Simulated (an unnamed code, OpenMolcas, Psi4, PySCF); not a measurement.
# C4H2: results and run times by method

C4H2 (SMILES C#CC#C) has 6 atoms, and is taken here as neutral and with spin multiplicity 3, which need not be its ground state. A run at the CCSD/aug-cc-pVDZ level (110 basis functions) took 1.8 min in Psi4, on 1 thread of an Intel Xeon 6975P-C (Granite Rapids).

Neighbour distances: C–C 1.20 to 1.36 Å, C–H 1.06 Å. Single points, computed with Psi4 1.11. Settings: aug-cc-pVDZ (110 functions); unrestricted.

| Method | Energy (hartree) | Correlation energy (hartree) | Wall time | Hardware | Notes |
| --- | --- | --- | --- | --- | --- |
| PBE | −153.14758 | – | 34 s | 1 thread, Intel Xeon Platinum 8488C (Sapphire Rapids) |  |
| r²SCAN | −153.25470 | – | 1.7 min | 1 thread, Intel Xeon Platinum 8488C (Sapphire Rapids) | also forces |
| HF | −152.35474 | – | 4.8 s | 1 thread, Intel Xeon 6975P-C (Granite Rapids) |  |
| B3LYP | −153.34775 | – | 34 s | 1 thread, Intel Xeon 6975P-C (Granite Rapids) | also forces |
| HSE06 | −153.16622 | – | 61 s | 1 thread, Intel Xeon 6975P-C (Granite Rapids) | also forces |
| PBE0 | −153.15111 | – | 27 s | 1 thread, Intel Xeon 6975P-C (Granite Rapids) |  |
| DSD-PBEP86 | −152.97674 | – | 32 s | 1 thread, Intel Xeon 6975P-C (Granite Rapids) | 4 frozen orbitals; density fitting for correlation |
| MP2 | −152.81388 | −0.45914 | 9.0 s | 1 thread, Intel Xeon 6975P-C (Granite Rapids) | 4 frozen orbitals |
| MP3 | −152.84085 | −0.48611 | 27 s | 1 thread, Intel Xeon 6975P-C (Granite Rapids) | 4 frozen orbitals |
| CCSD | −152.85064 | −0.49590 | 1.8 min | 1 thread, Intel Xeon 6975P-C (Granite Rapids) | 4 frozen orbitals |

With matching settings and hardware, CCSD took about 4.0 times as long as MP3. ⟨S²⟩ of the unrestricted determinant reaches 2.19, against 2.00 for a pure spin state. MP2 gives 93 % of the correlation energy of CCSD.

The geometry is the same as above. Single points, run with PySCF 2.14.0. Settings: aug-cc-pVDZ (110 functions); unrestricted.

| Method | Energy (hartree) | Notes |
| --- | --- | --- |
| PBE | −153.14758 |  |
| r²SCAN | −153.25469 |  |
| PBE0 | −153.13460 |  |
| B2PLYP | −153.15955 | 4 frozen orbitals |

The geometry is the same as above. Single points, run with OpenMolcas 26.06. Settings: aug-cc-pVDZ (110 functions); unrestricted. Each one ran with 1 thread of an Arm Neoverse V2.

| Method | Energy (hartree) |
| --- | --- |
| PBE | −153.14758 |
| TPSS | −153.38030 |
| HF | −152.37067 |
| PBE0 | −153.15111 |

The geometry is the same as above. Single points, computed with the unnamed code. Settings: aug-cc-pVDZ (110 functions); unrestricted.

| Method | Energy (hartree) | Correlation energy (hartree) | Notes |
| --- | --- | --- | --- |
| SVWN5 | −151.90638 | – |  |
| r²SCAN | −153.25469 | – |  |
| PBE0 | −153.15111 | – |  |
| MP2 | −152.82388 | −0.45054 | 4 frozen orbitals |

No ratio to SVWN5 is drawn for r²SCAN, PBE0 or MP2, because of different hardware or settings or searches for a lower state.

The CCSD run was launched with `python run.py`.

Each time is the wall time of a single run on a host shared with other jobs, which makes it rough. The unnamed code was a development build of December 2026. The results hold for the settings shown, and need not be converged.
